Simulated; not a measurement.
# What HF and r²SCAN cost for CHAlSeSn

CHAlSeSn (SMILES [Se]1[CH]2[Sn][Al]12) has 5 atoms, and is taken here as neutral and with spin multiplicity 1. A run at the r²SCAN-D4/def2-SVP level (95 basis functions) needed 3.6 s, on 1 thread of an Arm Neoverse V1. Every run below took under ten seconds.

Neighbour distances include: Al–Sn 2.54 Å, Sn–C 2.12 Å, Al–Se 2.30 Å, C–Se 1.96 Å. Single points, computed with an electronic-structure code. Each run used 1 thread of an Arm Neoverse V1.

| Method | Basis | Energy (hartree) | Wall time | Notes |
| --- | --- | --- | --- | --- |
| r²SCAN-D4 | def2-SVP (95 functions) | −2896.59617 | 3.6 s | no search from other starts; core potential |
| HF | STO-3G (60 functions) | −8613.74721 | 1.7 s |  |

No cost ratio is given, since the runs differ in settings.

The r²SCAN-D4/def2-SVP run was launched with `dft run input.yaml --threads 1 --pin off --max-ram 2610MiB --events-out events.jsonl --progress --plain --runs-dir runs`.

Each time is the wall time of a single run on a host shared with other jobs, which makes it rough. The program was a development build of December 2026, and later builds may differ in speed. Unless noted, its times include a search for a lower state from other starts. The results hold for the settings shown, and need not be converged.
